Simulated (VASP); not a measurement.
# How long does r²SCAN take for AcAg?

The system is a crystal of composition AcAg. A run at the r²SCAN level (2 atoms, 8×8×10 k mesh) finished in 9.4 min in VASP, with 1 MPI rank on an AMD EPYC (Zen 5). Every run below took under ten minutes.

Cell: 2 atoms, space group Cmmm, edges of 3.936, 3.936 and 3.983 Å, angles of 90°, 90° and 88.9°, 30.84 Å³ per atom. Single point with forces, stress and fields on a grid, computed with VASP 6.6.1. Settings: plane waves to 800 eV with PAW (Ac, Ag); an 8×8×10 k mesh; no spin polarisation. r²SCAN took 9.4 min with 1 MPI rank on an AMD EPYC (Zen 5). Result: no gap, pressure 0.0 GPa.

The time of r²SCAN includes a first step with PBE, which took 1.9 min.

Another cell: 2 atoms, space group P4/mmm, edges of 4.020, 4.020 and 3.857 Å, angles of 90°, 31.16 Å³ per atom. Single point with forces, stress and fields on a grid, run with VASP 6.6.1. Settings: plane waves to 500 eV with PAW (Ac, Ag); a 6×6×4 k mesh; no spin polarisation. PBE took 23 s with 1 MPI rank on an Intel Xeon. Result: no gap, pressure 0.0 GPa.

Each step of the r²SCAN run was launched with `mpirun -np 1 vasp_std > vasp.out`.

Times are wall-clock times, each measured once on a host shared with other jobs, which makes it rough. The results hold for the settings shown, and need not be converged.
